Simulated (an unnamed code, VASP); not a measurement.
How long does r²SCAN take for TaF?

The system is a crystal of composition TaF. A run at the r²SCAN level (2 atoms, 11×11×9 k mesh) finished in 92 s in VASP, with 1 MPI rank on an Intel Xeon.

Starting cell: 2 atoms, space group P4mm, edges of 2.870, 2.870 and 4.072 Å, angles of 90°, 16.77 Å³ per atom. Relaxation of cell and atoms, computed with the unnamed code. Settings: plane waves to 420 eV with PAW; a 7×7×5 k mesh; no spin polarisation; PBE. Result: relaxed volume 15.97 Å³/atom, no gap.

Another cell: 2 atoms, space group P4/mmm, edges of 2.912, 2.912 and 3.628 Å, angles of 90°, 15.38 Å³ per atom. Single point with forces and stress, run with VASP 6.6.1. Settings: plane waves to 660 eV with PAW (F, Ta_pv); an 11×11×9 k mesh; no spin polarisation. r²SCAN took 92 s with 1 MPI rank on an Intel Xeon. Result: no gap, pressure −11.7 GPa.

The time of r²SCAN includes a first step with PBE, which took 20 s.

Each step of the r²SCAN run was launched with:
    mpirun -np 1 vasp_std > vasp.out

Times are wall-clock times, each measured once on a shared host, where other jobs can slow it. The results hold for the settings shown, and need not be converged.
